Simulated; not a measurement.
# The cost of calculations on SiO2

The system is a periodic cell of composition SiO2. A relaxation of cell and atoms at the r²SCAN level (24 atoms, 6×4×4 k mesh) took 9.4 min, on 4 threads of an Intel Xeon Platinum 8175M (Skylake).

Starting cell: 24 atoms, space group Pnnm, edges of 4.958, 8.741 and 8.679 Å, angles of 90°, 15.67 Å³ per atom. Relaxations of cell and atoms, run with an electronic-structure code. Settings: a 6×4×4 k mesh; no spin polarisation.

| Method | Basis | Relaxed volume (Å³/atom) | Gap (eV) | Wall time | Hardware | Notes |
| --- | --- | --- | --- | --- | --- | --- |
| LDA | PAW, 420 eV | 15.37 | 5.56 | 12 min | 4 threads, Intel Xeon at 2.5 GHz (Skylake/Cascade Lake) |  |
| PBE | PAW, 420 eV | 16.39 | 5.54 | 5.3 min | 4 threads, Arm Neoverse V2 | also fields on a grid |
| r²SCAN | PAW, 500 eV | 15.66 | 6.34 | 9.4 min | 4 threads, Intel Xeon Platinum 8175M (Skylake) |  |

No ratio to PBE is drawn for r²SCAN, since the runs differ in hardware and settings.

The r²SCAN run was launched with `dft run input.yaml --threads 4 --pin off --max-ram 10240MiB --backend cpu --events-out ev --progress --plain --runs-dir out`.

Each time is the wall time of a single run on a host shared with other jobs, which makes it rough. The program was a development build of December 2026, and later builds may differ in speed. Gaps are read on the k mesh, which can miss the band edges. The results hold for the settings shown, and need not be converged.
